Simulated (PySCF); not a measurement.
# How long does PBE0 take for C7H8P2?

C7H8P2 (SMILES c1cpc(C2CC2)cp1) has 17 atoms, and is taken here as neutral and with spin multiplicity 1. An NMR calculation at the PBE0/pcSseg-1 level (207 basis functions) finished in 33 s in PySCF, on 1 thread of an Arm Neoverse V1. Every run below took under a minute.

Neighbour distances: C–P 1.73 to 1.76 Å, C–C 1.39 to 1.51 Å, C–H 1.09 to 1.10 Å. NMR calculations, computed with PySCF 2.14.0 (with in-house routines). Settings: pcSseg-1 (207 functions); density fitting. Each one ran with 1 thread of an Arm Neoverse V1.
- KT2: 48 s; mean C shielding 82.5 ppm, mean H shielding 26.98 ppm, HOMO–LUMO gap 3.03 eV
- PBE0 (continuum solvent, dichloromethane): 33 s; mean C shielding 75.4 ppm, mean H shielding 26.73 ppm, HOMO–LUMO gap 4.50 eV

No cost ratio is given, since the runs differ in settings.

Each time is the wall time of a single run on a shared host, where other jobs can slow it. Results belong to these settings; their convergence is not shown here.
